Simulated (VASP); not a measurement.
# CeCd3: results and run times by method

The system is a crystal of composition CeCd3. A run at the r²SCAN level (4 atoms, 5×5×5 k mesh) finished in 4.1 min in VASP, with 1 MPI rank on an AMD EPYC 7R13 (Zen 3).

Cell: 4 atoms, space group Pm-3m, edges of 4.735 Å, angles of 90°, 26.54 Å³ per atom. Single point with populations and fields on a grid, computed with VASP 6.6.1. Settings: plane waves to 500 eV with PAW (Cd, Ce); an 8×8×8 k mesh; spin-polarised. PBE took 11 min with 1 MPI rank on an Intel Xeon Platinum 8375C (Ice Lake). Result: no gap, pressure −0.1 GPa, net moment 1.51 μB.

Another cell: 4 atoms, space group Pm-3m, edges of 4.594 Å, angles of 90°, 24.25 Å³ per atom. Single point, run with VASP 6.6.1. Settings: plane waves to 800 eV with PAW (Cd, Ce); a 5×5×5 k mesh; no spin polarisation. r²SCAN took 4.1 min with 1 MPI rank on an AMD EPYC 7R13 (Zen 3). Result: no gap, pressure 3.0 GPa.

The time of r²SCAN includes a first step with PBE, which took 79 s.

Each step of the r²SCAN run was launched with `mpirun -np 1 vasp_std > vasp.out`.

Times are wall-clock times, each measured once on a host shared with other jobs, which makes it rough. Some runs may not have reached the lowest state. The results hold for the settings shown, and need not be converged.
